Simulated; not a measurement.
# Li3Bi at 2 levels of theory: results, times and hardware

The system is a crystal of composition Li3Bi. A relaxation of cell and atoms at the r²SCAN+rVV10 level (4 atoms, 8×8×8 k mesh) took 52 s, on 2 threads of an Arm Neoverse V1.

Starting cell: 4 atoms, space group Fm-3m, edges of 4.705 Å, angles of 120.1°, 89.9° and 120°, 18.40 Å³ per atom. Relaxation of cell and atoms, run with an electronic-structure code. Further output: fields on a grid. Settings: plane waves to 500 eV with PAW; an 8×8×8 k mesh; no spin polarisation. r²SCAN+rVV10 took 52 s on 2 threads of an Arm Neoverse V1. Result: relaxed volume 18.58 Å³/atom, gap 0.75 eV.

Starting cell: 4 atoms, space group I4/mmm, edges of 5.186 Å, angles of 130.3°, 130.3° and 73°, 19.82 Å³ per atom. Relaxation of cell and atoms, computed with an electronic-structure code. Settings: plane waves to 420 eV with PAW; a 16×16×16 k mesh; no spin polarisation. PBE took 3.8 min on 1 thread of an Arm Neoverse V1. Result: relaxed volume 18.98 Å³/atom, gap 0.37 eV.

The r²SCAN+rVV10 run was launched with `dft run input.yaml --threads 2 --pin off --max-ram 2211MiB --backend cpu --events-out ev --progress --plain --runs-dir out`.

Times are wall-clock times, each measured once on a shared host, where other jobs can slow it. The program was a development build of December 2026, and later builds may differ in speed. Gaps are read on the k mesh, which can miss the band edges. The results hold for the settings shown, and need not be converged.
